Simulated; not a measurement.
# CuCd6Te6Cl2: results and run times by method

CuCd6Te6Cl2 has 15 atoms, and is taken here with a charge of −1 and with spin multiplicity 3, which need not be its ground state. A run at the PBE0-D4/def2-TZVP level (659 basis functions) finished in 19 s, on one NVIDIA H100 GPU and 2 threads of an AMD EPYC 7R13 (Zen 3). Every run below took under a minute.

Neighbour distances include: Cd–Te 2.68 to 3.28 Å, Cd–Cd 3.17 to 3.56 Å, Cu–Te 2.62 to 2.63 Å, Cu–Cd 2.78 to 2.95 Å. Single points, run with an electronic-structure code. Settings: def2-TZVP (659 functions); unrestricted; no search from other starts; density fitting; core potential. Hardware for each run: one NVIDIA H100 GPU and 2 threads of an AMD EPYC 7R13 (Zen 3).
- PBE-D4 (started from an earlier run): 9.0 s; energy −5175.91112 hartree
- PBE0-D4: 19 s; energy −5176.01687 hartree
- r²SCAN0-D4 (started from an earlier run): 25 s; energy −5176.96991 hartree

No ratio to PBE-D4 is drawn for PBE0-D4 or r²SCAN0-D4, because of different settings or a start from an earlier run.

The PBE0-D4 run was launched with `dft run in.yaml --threads 2 --pin off --events-out ev --progress --plain --max-ram 32768MiB --backend cuda --devices 0, --max-vram 18GiB`.

Each time is the wall time of a single run on a host shared with other jobs, which makes it rough. Other jobs may have used the GPU too. The program was a development build of December 2026, and later builds may differ in speed. Results belong to these settings; their convergence is not shown here.
